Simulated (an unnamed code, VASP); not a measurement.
# The cost of calculations on LiSr8Hf8O24

The system is a supercell of composition LiSr8Hf8O24 with a charge of +1 per cell. A run at the HSE06 level (41 atoms, 1×1×1 shifted k mesh) took 13 s in the unnamed code, on one NVIDIA GB300 GPU and 8 threads of an Arm Neoverse V2.

Cell: 41 atoms, edges of 8.211 Å, angles of 90°, 13.50 Å³ per atom. Single point with forces, populations and analysis of states, run with the unnamed code. Settings: plane waves to 420 eV with PAW; a 1×1×1 shifted k mesh; no spin polarisation; symmetry off. HSE06 took 13 s on one NVIDIA GB300 GPU and 8 threads of an Arm Neoverse V2. Result: gap 6.43 eV, largest force 0.114 eV/Å.

The cell is the same as above. Single point with forces and stress, computed with VASP 6.6.1. Settings: plane waves to 650 eV with PAW (Hf_pv, Li_sv, O, Sr_sv); a 1×1×1 shifted k mesh; no spin polarisation; symmetry off; PBEsol with 1 MPI rank on an Intel Xeon Platinum 8375C (Ice Lake). Result: largest force 0.125 eV/Å.

The HSE06 run was launched with `dft run in.yaml --threads 8 --pin off --max-ram 118750MiB --runs-dir r --events-out ev --progress --plain --backend cuda --devices 0,`.

Each time is the wall time of a single run on a shared host, where other jobs can slow it. Other jobs may have used the GPU too. The times of the unnamed code are those of a development build of December 2026. Gaps lie between the cell's highest filled and lowest empty level on the k mesh. The 1×1×1 mesh is coarse, and a denser one would cost more. The results hold for the settings shown, and need not be converged.
